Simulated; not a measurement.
What HF and r²SCAN cost for C5H12B2

C5H12B2 (SMILES BC1CCCC1B) has 19 atoms, and is taken here as neutral and with spin multiplicity 1. A run at the r²SCAN-D4/def2-SVP level (158 basis functions) finished in 5.4 s, on 2 threads of an Arm Neoverse V1.

Neighbour distances: C–C 1.53 to 1.58 Å, B–C 1.57 Å, C–H 1.09 to 1.10 Å, B–H 1.17 Å. Single points, computed with an electronic-structure code. Each one ran with 2 threads of an Arm Neoverse V1.

Method     Basis                     Energy (hartree)  HOMO–LUMO gap (eV)  Wall time  Notes
r²SCAN-D4  def2-SVP (158 functions)  −247.04716        4.78                5.4 s      no search from other starts
HF         STO-3G (47 functions)     −242.76372        –                   0.36 s

No ratio is drawn from the two times, since the runs differ in settings.

The r²SCAN-D4/def2-SVP run was launched with:
    dft run input.yaml --threads 2 --pin off --max-ram 5220MiB --events-out events.jsonl --progress --plain --runs-dir runs

Times are wall-clock times, each measured once on a shared host, where other jobs can slow it. The program was a development build of December 2026, and later builds may differ in speed. Unless noted, its times include a search for a lower state from other starts. The results hold for the settings shown, and need not be converged.
